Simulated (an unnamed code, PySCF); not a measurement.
# The cost of calculations on C4H7N3

C4H7N3 (SMILES Cc1cnnn1C) has 14 atoms, and is taken here as neutral and with spin multiplicity 1.

Neighbour distances: N–N 1.28 to 1.33 Å, C–N 1.34 to 1.43 Å, C–C 1.38 to 1.48 Å, C–H 1.07 to 1.09 Å. Single points, computed with the unnamed code. Hardware for each run: 4 threads of an Arm Neoverse V1.

| Method | Basis | Energy (hartree) | Wall time | Notes |
| --- | --- | --- | --- | --- |
| r²SCAN-D4 | def2-SVP (133 functions) | −320.43947 | 1.8 s | no search from other starts |
| HF | STO-3G (42 functions) | −314.88252 | 0.16 s |  |

No ratio is drawn from the two times, since the runs differ in settings.

Another geometry was used too. Neighbour distances: N–N 1.28 to 1.33 Å, C–N 1.35 to 1.43 Å, C–C 1.38 to 1.48 Å, C–H 1.07 to 1.09 Å. NMR calculation with field gradients, computed with PySCF 2.14.0 (with in-house routines). Settings: pcSseg-1 (154 functions); density fitting; PBE0. Result: mean C shielding 106.7 ppm, mean H shielding 27.87 ppm, HOMO–LUMO gap 7.45 eV.

The r²SCAN-D4/def2-SVP run was launched with `dft run input.yaml --threads 4 --pin off --max-ram 7830MiB --events-out events.jsonl --progress --plain --runs-dir runs`.

Times are wall-clock times, each measured once on a host shared with other jobs, which makes it rough. The unnamed code was a development build of December 2026, and later builds may differ in speed. Unless noted, its times include a search for a lower state from other starts. The results hold for the settings shown, and need not be converged.
